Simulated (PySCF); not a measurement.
# The cost of calculations on ErB3H14O

ErB3H14O has 19 atoms, and is taken here as neutral and with spin multiplicity 1. A run at the TPSSh level (159 basis functions) finished in 15 s in PySCF, on 4 threads of an Arm Neoverse V1, building on an earlier run. Every run below took under a minute.

Neighbour distances include: Er–O 2.37 Å, Er–B 2.43 to 2.44 Å, Er–H 2.23 to 2.28 Å, O–H 0.97 Å. Single points with forces, run with PySCF 2.14.0. Settings: Er lcecp-1-SVP with ECP57, B def2-SVP, H def2-SVP, O def2-SVP (159 functions); density fitting; 11 f electrons in the core, outside the multiplicity; started from an earlier run. Each one ran with 4 threads of an Arm Neoverse V1.
- revPBE: 9.8 s; energy −196.37846 hartree, HOMO–LUMO gap 5.62 eV, dipole 6.05 D
- TPSSh: 15 s; energy −196.45761 hartree, HOMO–LUMO gap 6.86 eV, dipole 6.13 D

No cost ratio is given, because of a start from an earlier run.

The TPSSh run was launched with `OMP_NUM_THREADS=4 python run.py`.

Each time is the wall time of a single run on a host shared with other jobs, which makes it rough. Results belong to these settings; their convergence is not shown here.
